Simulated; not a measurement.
# The cost of calculations on AlH4

AlH4 has 5 atoms, and is taken here with a charge of +1 and with spin multiplicity 5, which need not be its ground state. A run at the full CI/cc-pVDZ level (38 basis functions) finished in 2.1 min, on 1 thread of an Arm Neoverse V2. Every run below took under five minutes.

Neighbour distances: Al–H 1.66 Å. Single points, computed with an electronic-structure code.

| Method | Basis | Energy (hartree) | Correlation energy (hartree) | Wall time | Hardware | Notes |
| --- | --- | --- | --- | --- | --- | --- |
| PBE | cc-pVTZ (90 functions) | −243.94263 | – | 12 s | 1 × NVIDIA H100 + 2 threads, AMD EPYC 7R13 (Zen 3) | unrestricted |
| revPBE | cc-pVTZ (90 functions) | −244.03990 | – | 12 s | 1 × NVIDIA H100 + 2 threads, AMD EPYC 7R13 (Zen 3) | unrestricted |
| r²SCAN | cc-pVTZ (90 functions) | −244.06132 | – | 11 s | 1 × NVIDIA H100 + 2 threads, AMD EPYC 7R13 (Zen 3) | unrestricted; also forces |
| HF | cc-pVTZ (90 functions) | −243.53787 | – | 2.2 s | 1 thread, AMD EPYC 7R13 (Zen 3) | unrestricted |
| B3LYP | cc-pVTZ (90 functions) | −244.10628 | – | 8.5 s | 1 × NVIDIA H100 + 2 threads, AMD EPYC 7R13 (Zen 3) | unrestricted |
| HSE06 | aug-cc-pVDZ (63 functions) | −243.94273 | – | 1.4 s | 1 thread, AMD EPYC 7R13 (Zen 3) | unrestricted |
| PBE0 | cc-pVTZ (90 functions) | −243.96284 | – | 8.0 s | 1 × NVIDIA H100 + 2 threads, AMD EPYC 7R13 (Zen 3) | unrestricted; also forces |
| B2PLYP | cc-pVTZ (90 functions) | −243.94902 | – | 6.5 s | 1 × NVIDIA H100 + 2 threads, AMD EPYC 7R13 (Zen 3) | 5 frozen orbitals; unrestricted |
| RPA@PBE | cc-pVTZ (90 functions) | −243.73211 | −0.21424 | 18 s | 1 × NVIDIA H100 + 2 threads, AMD EPYC 7R13 (Zen 3) | 5 frozen orbitals; unrestricted |
| CCSD(T) | cc-pVTZ (90 functions) | −243.62804 | −0.09966 | 27 s | 1 thread, AMD EPYC 7R13 (Zen 3) | 5 frozen orbitals; restricted open-shell; also forces |
| CCSDT(Q) | cc-pVTZ (90 functions) | −243.62924 | −0.10086 | 37 s | 1 × NVIDIA H100 + 2 threads, AMD EPYC 7R13 (Zen 3) | 5 frozen orbitals; restricted open-shell |
| full CI | cc-pVDZ (38 functions) | −243.59865 | – | 2.1 min | 1 thread, Arm Neoverse V2 | 5 frozen orbitals; restricted open-shell |

No ratio to PBE/cc-pVTZ is drawn for the higher levels, because of different hardware or settings or searches for a lower state. CCSDT(Q)/cc-pVTZ lies 1.20 millihartree below CCSD(T)/cc-pVTZ.

The full CI/cc-pVDZ run was launched with `dft run in.yaml --threads 1 --pin off --events-out ev --progress --plain --max-ram 2393MiB`.

Times are wall-clock times, each measured once on a host shared with other jobs, which makes it rough. Other jobs may have used the GPU too. The program was a development build of December 2026, and later builds may differ in speed. Unless noted, its times include a search for a lower state from other starts. Results belong to these settings; their convergence is not shown here.
